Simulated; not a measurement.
# What PBEsol and HSE06 cost for Sn20Ge12

The system is an interface cell of composition Sn20Ge12. A run at the HSE06 level (32 atoms, 4×3×1 k mesh) needed 2.1 min, on one NVIDIA H100 GPU and 4 threads of an AMD EPYC 7R13 (Zen 3). Every run below took under five minutes.

Cell: 32 atoms, edges of 4.624, 6.540 and 34.549 Å, angles of 90°. Single point with forces, populations, fields on a grid and analysis of states, computed with an electronic-structure code. Settings: plane waves to 420 eV with PAW; a 4×3×1 k mesh; no spin polarisation. HSE06 took 2.1 min on one NVIDIA H100 GPU and 4 threads of an AMD EPYC 7R13 (Zen 3). Result: no gap, largest force 0.133 eV/Å.

Another structure of this composition, at the start: 32 atoms, edges of 4.624, 6.540 and 33.786 Å, angles of 90°. Relaxation of the atoms and part of the cell, run with an electronic-structure code. Further output: populations. Settings: plane waves to 420 eV with PAW; a 6×4×1 k mesh; no spin polarisation. PBEsol took 25 s on one NVIDIA H100 GPU and 4 threads of an AMD EPYC 7R13 (Zen 3). Result: no gap.

The HSE06 run was launched with `dft run in.yaml --threads 4 --pin off --max-ram 61750MiB --runs-dir r --events-out ev --progress --plain --backend cuda --devices 0, --max-vram 37GiB`.

Times are wall-clock times, each measured once on a host shared with other jobs, which makes it rough. Other jobs may have used the GPU too. The program was a development build of December 2026, and later builds may differ in speed. Results belong to these settings; their convergence is not shown here.
